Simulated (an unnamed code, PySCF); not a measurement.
The cost of calculations on B3H9

B3H9 has 12 atoms, and is taken here as neutral and with spin multiplicity 1. A run at the CCSD(T)/def2-TZVPD level (192 basis functions) took 20 s in the unnamed code, on 4 threads of an Arm Neoverse V1, building on an earlier run.

Neighbour distances: B–B 1.91 to 1.92 Å, B–H 1.19 to 1.32 Å. Single points, run with the unnamed code. Settings: no search from other starts; started from an earlier run. Each one ran with 4 threads of an Arm Neoverse V1.

Method     Basis                       Energy (hartree)  Correlation energy (hartree)  HOMO–LUMO gap (eV)  Wall time  Notes
BLYP-D4    def2-TZVP (147 functions)   −79.86041         –                             7.42                1.0 s
revPBE-D4  def2-TZVP (147 functions)   −79.92496         –                             7.43                0.85 s
r²SCAN-D4  def2-TZVP (147 functions)   −79.86680         –                             7.98                1.7 s
HF         def2-TZVP (147 functions)   −79.20351         –                             15.91               0.35 s
BHLYP-D4   def2-TZVP (147 functions)   −79.86961         –                             11.83               1.0 s
HSE06-D4   def2-TZVP (147 functions)   −79.80271         –                             8.87                1.1 s
PBE0-D4    def2-TZVP (147 functions)   −79.81054         –                             9.65                1.1 s
PBE-QIDH   def2-TZVP (147 functions)   −79.78267         –                             –                   1.5 s      3 frozen orbitals
MP2        def2-TZVP (147 functions)   −79.60573         −0.40222                      –                   0.65 s     3 frozen orbitals
RPA@PBE    def2-TZVP (147 functions)   −79.93042         −0.75622                      –                   1.7 s      3 frozen orbitals
CCSD(T)    def2-TZVPD (192 functions)  −79.67870         −0.47499                      –                   20 s       3 frozen orbitals

No ratio to BLYP-D4/def2-TZVP is drawn for the higher levels, because of different settings or a start from an earlier run.

Another geometry was used too. Neighbour distances: B–B 1.96 to 1.98 Å, B–H 1.20 to 1.32 Å. NMR calculations, computed with PySCF 2.14.0 (with in-house routines). Settings: pcSseg-1 (96 functions); density fitting. Hardware for each run: 1 thread of an Intel Xeon at 2.7 GHz.

Method  Mean H shielding (ppm)  HOMO–LUMO gap (eV)  Notes
KT2     30.09                   7.46
PBE0    30.19                   9.77                also field gradients and fields on a grid

The CCSD(T)/def2-TZVPD run was launched with:
    dft run in.yaml --threads 4 --pin off --events-out ev --progress --plain --max-ram 3916MiB

Each time is the wall time of a single run on a shared host, where other jobs can slow it. The unnamed code was a development build of December 2026, and later builds may differ in speed. Results belong to these settings; their convergence is not shown here.
